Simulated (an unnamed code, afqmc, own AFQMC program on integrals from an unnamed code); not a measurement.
AFQMC/HF for B2H2

B2H2 has 4 atoms, and is taken here as neutral and with spin multiplicity 3, which need not be its ground state.

Neighbour distances: B–B 1.59 Å, B–H 1.20 Å. The geometry need not be a minimum. Single points, computed with the unnamed code.

Method         Basis                       Energy (hartree)  Correlation energy (hartree)  Wall time  Hardware                                            Notes
BLYP           cc-pVDZ (38 functions)      −50.68887         –                             0.63 s     1 thread, Arm Neoverse V1                           unrestricted
PBE            cc-pVDZ (38 functions)      −50.62780         –                             0.64 s     1 thread, Arm Neoverse V1                           unrestricted
r²SCAN         cc-pVDZ (38 functions)      −50.68819         –                             1.7 s      1 thread, Arm Neoverse V1                           unrestricted
HF             cc-pVDZ (38 functions)      −50.39086         –                             0.22 s     1 thread, Arm Neoverse V1                           unrestricted
B3LYP          cc-pVDZ (38 functions)      −50.72886         –                             0.70 s     1 thread, Arm Neoverse V1                           unrestricted
PBE0           cc-pVDZ (38 functions)      −50.64466         –                             0.66 s     1 thread, Arm Neoverse V1                           unrestricted
ωB97M-V        cc-pVDZ (38 functions)      −50.67987         –                             2.5 s      1 thread, Arm Neoverse V1                           unrestricted
B2PLYP         cc-pVDZ (38 functions)      −50.65224         –                             0.79 s     1 thread, Arm Neoverse V1                           2 frozen orbitals; unrestricted
MP2            cc-pVDZ (38 functions)      −50.51427         −0.12341                      0.18 s     1 thread, Arm Neoverse V1                           no frozen orbitals; unrestricted
RPA@PBE        cc-pVDZ (38 functions)      −50.64610         −0.27256                      1.2 s      1 thread, Arm Neoverse V1                           2 frozen orbitals; unrestricted
MRCISD+Q(4,4)  cc-pVDZ (38 functions)      −50.54788         –                             0.94 s     1 thread, Arm Neoverse V1                           frozen core; restricted open-shell
CCSD(T)        cc-pVDZ (38 functions)      −50.54787         −0.15701                      1.5 s      1 thread, Arm Neoverse V1                           2 frozen orbitals; unrestricted
CCSD(T)        def2-QZVPP (174 functions)  −50.59852         −0.19318                      7.0 s      1 × NVIDIA H100 + 1 thread, AMD EPYC 7R13 (Zen 3)   2 frozen orbitals; unrestricted
CCSDT          6-31G (22 functions)        −50.47456         −0.10315                      5.0 s      1 thread, Arm Neoverse V1                           2 frozen orbitals; unrestricted; also forces
CCSDT(Q)       cc-pVDZ (38 functions)      −50.54935         −0.15850                      11 s       1 thread, Arm Neoverse V1                           2 frozen orbitals; unrestricted
CCSDTQ         cc-pVDZ (38 functions)      −50.54938         −0.15852                      36 s       1 × NVIDIA H100 + 2 threads, AMD EPYC 7R13 (Zen 3)  2 frozen orbitals; unrestricted
full CI        6-31G (22 functions)        −50.47467         –                             45 s       1 thread, Arm Neoverse V1                           2 frozen orbitals; restricted open-shell

No ratio to PBE/cc-pVDZ is drawn for the higher levels, because of different hardware or settings or searches for a lower state. CCSDTQ/cc-pVDZ lies 1.51 millihartree below CCSD(T)/cc-pVDZ.

The geometry is the same as above. Single point, computed with afqmc (an in-house AFQMC program). Settings: cc-pVTZ (88 functions); unrestricted; 8 correlated electrons; integrals made beforehand. AFQMC/HF (phaseless, with the HF trial state; statistical error 0.75 millihartree) result: energy −50.58733 hartree.

The AFQMC/HF/cc-pVTZ run was launched with:
    afqmc ham --method phaseless --trial hf --walkers 800 --populations 10 --least-time 40 --time-step 0.005 --steps-per-block 20 --equilibration-blocks 112 --max-blocks 4000 --target-error 0.0008500000000000001 --factor-cut 1e-05 --start spin_pure --seed 8086 --taylor-order 6

Each time is the wall time of a single run on a shared host, where other jobs can slow it. Other jobs may have used the GPU too. The unnamed code was a development build of December 2026, and later builds may differ in speed. Unless noted, its times include a search for a lower state from other starts. The results hold for the settings shown, and need not be converged.
